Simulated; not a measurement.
# Timings for Si3C3H2O2: PBEsol and HSE06

The system is a slab of composition Si3C3H2O2. A run at the HSE06 level (10 atoms, 4×4×1 k mesh) finished in 5.8 s, on one NVIDIA GB300 GPU and 8 threads of an Arm Neoverse V2.

Cell: 10 atoms, edges of 3.081, 3.081 and 21.160 Å, angles of 90°, 90° and 120°. Single point with forces, populations and analysis of states, run with an electronic-structure code. Settings: plane waves to 420 eV with PAW; a 4×4×1 k mesh; no spin polarisation. HSE06 took 5.8 s on one NVIDIA GB300 GPU and 8 threads of an Arm Neoverse V2. Result: gap 2.05 eV, largest force 0.748 eV/Å.

The forces show that the atoms are well away from equilibrium.

Starting cell: 10 atoms, edges of 3.081, 3.081 and 21.160 Å, angles of 90°, 90° and 120°. Its atoms' positions may differ from those above. Relaxation of the atoms, run with an electronic-structure code. Further output: populations. Settings: plane waves to 420 eV with PAW; a 6×6×1 k mesh; no spin polarisation. PBEsol took 6.7 s on one NVIDIA GB300 GPU and 8 threads of an Arm Neoverse V2. Result: gap 0.91 eV.

The HSE06 run was launched with `dft run in.yaml --threads 8 --pin off --max-ram 118750MiB --runs-dir r --events-out ev --progress --plain --backend cuda --devices 0,`.

Each time is the wall time of a single run on a shared host, where other jobs can slow it. Other jobs may have used the GPU too. The times of the program are those of a development build of December 2026. Gaps lie between the cell's highest filled and lowest empty level on the k mesh. Results belong to these settings; their convergence is not shown here.
